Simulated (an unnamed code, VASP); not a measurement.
# Ag: results and run times by method

The system is a crystal of composition Ag. A relaxation of cell and atoms at the r²SCAN level (5 atoms, 8×8×4 k mesh) needed 12 min in the unnamed code, on 1 thread of an Intel Xeon at 2.7 GHz.

Starting cell: 5 atoms, space group P4/mmm, edges of 4.828, 4.828 and 9.168 Å, angles of 90°, 42.75 Å³ per atom. Relaxation of cell and atoms, run with the unnamed code. Further output: fields on a grid. Settings: plane waves to 500 eV with PAW; an 8×8×4 k mesh; no spin polarisation. r²SCAN took 12 min on 1 thread of an Intel Xeon at 2.7 GHz. Result: relaxed volume 20.47 Å³/atom, no gap.

Starting cell: 5 atoms, space group P4/mmm, edges of 3.810, 3.810 and 6.819 Å, angles of 90°, 19.80 Å³ per atom. Relaxation of cell and atoms, computed with VASP 6.6.1. Settings: plane waves to 600 eV with PAW (Ag); a 10×10×6 k mesh; no spin polarisation; PBEsol. Result: relaxed volume 19.75 Å³/atom, no gap.

The r²SCAN run was launched with `dft run input.yaml --threads 1 --pin off --max-ram 2560MiB --backend cpu --events-out ev --progress --plain --runs-dir out`.

Times are wall-clock times, each measured once on a shared host, where other jobs can slow it. The times of the unnamed code are those of a development build of December 2026. The results hold for the settings shown, and need not be converged.
